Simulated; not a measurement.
CH2NSi at 6 levels of theory: results, times and hardware

CH2NSi has 5 atoms, and is taken here as neutral and with spin multiplicity 2. A run at the MP2/def2-TZVP level (111 basis functions) took 1.9 s, on 1 thread of an Arm Neoverse V2. Every run below took under a minute.

Neighbour distances: Si–N 1.87 Å, Si–C 2.02 Å, C–N 1.20 Å, Si–H 1.48 Å. Single points, run with an electronic-structure code. Settings: def2-TZVP (111 functions); unrestricted. Each run used 1 thread of an Arm Neoverse V2.

Method   Energy (hartree)  Correlation energy (hartree)  Wall time  Notes
PBE      −383.23349        –                             2.2 s
r²SCAN   −383.41815        –                             6.3 s
HF       −382.37979        –                             1.7 s
B3LYP    −383.51847        –                             3.0 s
ωB97M-V  −383.44616        –                             11 s
MP2      −382.80660        −0.42680                      1.9 s      7 frozen orbitals

No ratio to PBE is drawn for the higher levels, because of searches for a lower state.

The MP2 run was launched with:
    dft run job.yaml --threads 1 --pin off --max-ram 3480MiB --events-out events.jsonl --progress --plain --runs-dir runs

Each time is the wall time of a single run on a host shared with other jobs, which makes it rough. The times of the program are those of a development build of December 2026. Unless noted, its times include a search for a lower state from other starts. Results belong to these settings; their convergence is not shown here.
